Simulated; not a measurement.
# What LDA and CCSD(T) cost for CoBr2

CoBr2 has 3 atoms, and is taken here as neutral and with spin multiplicity 4, which need not be its ground state. A run at the CCSD(T)/def2-SVP level (95 basis functions) took 2.2 min, on 2 threads of an Arm Neoverse N1, building on an earlier run.

Neighbour distances: Co–Br 2.23 Å. Single points, run with an electronic-structure code. Settings: unrestricted; no search from other starts; started from an earlier run. Each run used 2 threads of an Arm Neoverse N1.

| Method | Basis | Energy (hartree) | Correlation energy (hartree) | Wall time | Notes |
| --- | --- | --- | --- | --- | --- |
| LDA | def2-TZVP (141 functions) | −6521.52697 | – | 15 s |  |
| BLYP-D4 | def2-TZVP (141 functions) | −6531.34118 | – | 21 s |  |
| r²SCAN-D4 | def2-TZVP (141 functions) | −6531.16230 | – | 76 s |  |
| HF | def2-TZVP (141 functions) | −6526.37885 | – | 33 s |  |
| B3LYP-D4 | def2-TZVP (141 functions) | −6531.30061 | – | 48 s |  |
| BHLYP-D4 | def2-TZVP (141 functions) | −6531.15436 | – | 83 s |  |
| HSE06-D4 | def2-TZVP (141 functions) | −6530.38101 | – | 44 s |  |
| B2PLYP | def2-TZVP (141 functions) | −6530.21438 | – | 1.7 min | 23 frozen orbitals |
| MP2 | def2-TZVP (141 functions) | −6527.39078 | −1.01193 | 21 s | 23 frozen orbitals |
| RPA@PBE | def2-TZVP (141 functions) | −6527.77478 | −1.56600 | 43 s | 23 frozen orbitals |
| CCSD(T) | def2-SVP (95 functions) | −6526.32406 | −0.76253 | 2.2 min | 23 frozen orbitals |

No ratio to LDA/def2-TZVP is drawn for the higher levels, because of different settings or a start from an earlier run.

The CCSD(T)/def2-SVP run was launched with `dft run in.yaml --threads 2 --pin off --events-out ev --progress --plain --max-ram 4352MiB`.

Each time is the wall time of a single run on a host shared with other jobs, which makes it rough. The program was a development build of December 2026, and later builds may differ in speed. The results hold for the settings shown, and need not be converged.
